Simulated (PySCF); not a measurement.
Timings for C6H5F: PBE, PBE0 and more

C6H5F (SMILES C=C=CC#CCF) has 12 atoms, and is taken here as neutral and with spin multiplicity 1. An NMR calculation at the PBE0/pcSseg-1 level (144 basis functions) needed 16 s in PySCF, on 1 thread of an Intel Xeon Platinum 8259CL (Cascade Lake).

Neighbour distances: C–F 1.37 Å, C–C 1.21 to 1.46 Å, C–H 1.10 Å. NMR calculations, computed with PySCF 2.14.0 (with in-house routines). Settings: pcSseg-1 (144 functions); density fitting. Each one ran with 1 thread of an Intel Xeon Platinum 8259CL (Cascade Lake).

Method    Mean C shielding (ppm)  Mean H shielding (ppm)  HOMO–LUMO gap (eV)  Wall time
KT2       81.3                    25.82                   4.17                24 s
PBE       72.1                    25.80                   4.15                26 s
PBE0      76.1                    25.94                   6.12                16 s
mPW1PW91  75.2                    26.00                   6.13                16 s

At the same numerical settings on the same kind of machine, PBE0 took about 0.60 times as long as PBE. A ratio under one can come from fewer iterations or a quieter host.

Each time is the wall time of a single run on a host shared with other jobs, which makes it rough. The results hold for the settings shown, and need not be converged.
